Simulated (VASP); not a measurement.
# RaHgO2 at 3 levels of theory: results, times and hardware

The system is a crystal of composition RaHgO2. A run at the G₀W₀@PBE level (4 atoms, 4×4×4 k mesh) needed 51 min in VASP, with 1 MPI rank on an Intel Xeon Platinum 8488C (Sapphire Rapids).

Cell: 4 atoms, space group R-3m, edges of 7.004 Å, angles of 35.9°, 26.44 Å³ per atom. Single points, computed with VASP 6.6.1. Settings: a 4×4×4 k mesh; no spin polarisation.

| Method | Basis | Gap (eV) | Pressure (GPa) | Largest force (eV/Å) | Wall time | Hardware | Notes |
| --- | --- | --- | --- | --- | --- | --- | --- |
| PBE | PAW (Hg, O, Ra_sv), 600 eV | 2.13 | 0.6 | 0.342 | 1.7 min | 1 MPI rank, AMD EPYC (Zen 5) | also forces, stress and fields on a grid |
| r²SCAN | PAW (Hg, O, Ra_sv), 660 eV | 2.48 | −0.8 | 0.111 | 8.9 min | 1 MPI rank, AMD EPYC (Zen 5) | also forces and stress |
| G₀W₀@PBE | PAW (Hg_sv_GW, O_GW, Ra_sv), 500 eV | 3.72 | – | – | 51 min | 1 MPI rank, Intel Xeon Platinum 8488C (Sapphire Rapids) | 192 bands; screening to 80 eV; PRECFOCK = Fast |

No ratio to PBE is drawn for r²SCAN or G₀W₀@PBE, since the runs differ in hardware or settings. The 3.72 eV of G₀W₀@PBE is a quasiparticle gap; its starting point has 2.14 eV. The time of r²SCAN includes a first step with PBE, which took 2.1 min. Of the 51 min for G₀W₀@PBE, the GW step itself took 42 min.

Each step of the G₀W₀@PBE run was launched with `mpirun -np 1 vasp_std > vasp.out`.

Times are wall-clock times, each measured once on a host shared with other jobs, which makes it rough. Gaps are read on the k mesh, which can miss the band edges. Results belong to these settings; their convergence is not shown here.
